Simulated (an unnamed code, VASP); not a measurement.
# ScTlH6 at 2 levels of theory: results, times and hardware

The system is a crystal of composition ScTlH6. A relaxation of cell and atoms at the r²SCAN+rVV10 level (8 atoms, 6×6×6 k mesh) finished in 20 s in the unnamed code, on 4 threads of an Arm Neoverse V1.

Starting cell: 8 atoms, space group Fm-3m, edges of 5.524 Å, angles of 120°, 120° and 90°, 14.90 Å³ per atom. Relaxation of cell and atoms, run with the unnamed code. Further output: fields on a grid. Settings: plane waves to 500 eV with PAW; a 6×6×6 k mesh; no spin polarisation. r²SCAN+rVV10 took 20 s on 4 threads of an Arm Neoverse V1. Result: relaxed volume 14.82 Å³/atom, gap 1.23 eV.

Starting cell: 8 atoms, edges of 5.498, 5.513 and 5.509 Å, angles of 60.1°, 60.7° and 59.5°, 14.78 Å³ per atom. Relaxation of cell and atoms, computed with VASP 6.6.1. Settings: plane waves to 500 eV with PAW (H, Sc_sv, Tl_d); a 4×4×4 k mesh; no spin polarisation; PBEsol with 1 MPI rank on an AMD EPYC (Zen 5). Result: relaxed volume 14.87 Å³/atom, gap 0.69 eV.

The r²SCAN+rVV10 run was launched with `dft run input.yaml --threads 4 --pin off --max-ram 4608MiB --backend cpu --events-out ev --progress --plain --runs-dir out`.

Times are wall-clock times, each measured once on a shared host, where other jobs can slow it. The times of the unnamed code are those of a development build of December 2026. Gaps are read on the k mesh, which can miss the band edges. The results hold for the settings shown, and need not be converged.
